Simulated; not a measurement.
# What HF and r²SCAN cost for NH2SO

NH2SO (SMILES NO[S]) has 5 atoms, and is taken here as neutral and with spin multiplicity 2. A run at the r²SCAN-D4/def2-SVP level (56 basis functions) needed 3.6 s, on 1 thread of an Intel Xeon at 2.5 GHz (Skylake/Cascade Lake). Every run below took under ten seconds.

Neighbour distances: S–O 1.61 Å, N–O 1.41 Å, N–H 1.02 Å. Single points, computed with an electronic-structure code. Settings: unrestricted. Hardware for each run: 1 thread of an Intel Xeon at 2.5 GHz (Skylake/Cascade Lake).

| Method | Basis | Energy (hartree) | Wall time | Notes |
| --- | --- | --- | --- | --- |
| r²SCAN-D4 | def2-SVP (56 functions) | −528.92806 | 3.6 s | no search from other starts |
| HF | STO-3G (21 functions) | −521.82353 | 0.69 s |  |

No cost ratio is given, since the runs differ in settings.

The r²SCAN-D4/def2-SVP run was launched with `dft run input.yaml --threads 1 --pin off --max-ram 2610MiB --events-out events.jsonl --progress --plain --runs-dir runs`.

Each time is the wall time of a single run on a host shared with other jobs, which makes it rough. The program was a development build of December 2026, and later builds may differ in speed. Unless noted, its times include a search for a lower state from other starts. Results belong to these settings; their convergence is not shown here.
